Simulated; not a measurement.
# How long does r²SCAN take for RbPd4N3?

The system is a crystal of composition RbPd4N3. A run at the r²SCAN level (8 atoms, 4×8×8 k mesh) finished in 54 s, on 1 thread of an Intel Xeon 6975P-C (Granite Rapids).

Cell: 8 atoms, space group Amm2, edges of 9.291, 3.980 and 3.980 Å, angles of 91.1°, 90° and 90°, 18.39 Å³ per atom. Single points with forces and stress, computed with an electronic-structure code. Settings: a 4×8×8 k mesh; no spin polarisation. Each one ran with 1 thread of an Intel Xeon 6975P-C (Granite Rapids).

| Method | Basis | Gap (eV) | Pressure (GPa) | Largest force (eV/Å) | Wall time | Notes |
| --- | --- | --- | --- | --- | --- | --- |
| PBE | PAW, 420 eV | none | 0.0 | 0.010 | 3.7 min | also bands on a path, DOS, Bader charges, populations and fields on a grid |
| r²SCAN | PAW, 500 eV | none | −2.6 | 0.167 | 54 s |  |

No ratio is drawn from the two times, since the runs differ in settings.

The r²SCAN run was launched with `dft run input.yaml --threads 1 --pin off --max-ram 2560MiB --backend cpu --events-out ev --progress --plain --runs-dir out`.

Each time is the wall time of a single run on a host shared with other jobs, which makes it rough. The program was a development build of December 2026, and later builds may differ in speed. The results hold for the settings shown, and need not be converged.
